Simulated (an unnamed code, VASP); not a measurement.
# How long does r²SCAN take for Li3SbN2?

The system is a crystal of composition Li3SbN2. A relaxation of cell and atoms at the r²SCAN+rVV10 level (6 atoms, 12×12×4 k mesh) took 80 min in VASP, with 1 MPI rank on an AMD EPYC (Zen 3).

Starting cell: 6 atoms, space group P-3m1, edges of 3.507, 3.507 and 5.754 Å, angles of 90°, 90° and 120°, 10.22 Å³ per atom. Relaxation of cell and atoms, computed with VASP 6.6.1. Settings: plane waves to 830 eV with PAW (Li_sv, N, Sb); a 12×12×4 k mesh; no spin polarisation. r²SCAN+rVV10 took 80 min with 1 MPI rank on an AMD EPYC (Zen 3). Result: relaxed volume 10.25 Å³/atom, gap 0.50 eV.

The time of r²SCAN+rVV10 includes a first relaxation with PBE, which took 12 min.

Starting cell: 6 atoms, space group P-3m1, edges of 3.802, 3.802 and 6.190 Å, angles of 90°, 90° and 120°, 12.91 Å³ per atom. Relaxation of cell and atoms, computed with the unnamed code. Settings: plane waves to 420 eV with PAW; a 6×6×4 k mesh; no spin polarisation; PBEsol. Result: relaxed volume 10.22 Å³/atom, gap 0.32 eV.

Each step of the r²SCAN+rVV10 run was launched with `mpirun -np 1 vasp_std > vasp.out`.

Each time is the wall time of a single run on a host shared with other jobs, which makes it rough. The unnamed code was a development build of December 2026. Gaps are read on the k mesh, which can miss the band edges. Results belong to these settings; their convergence is not shown here.
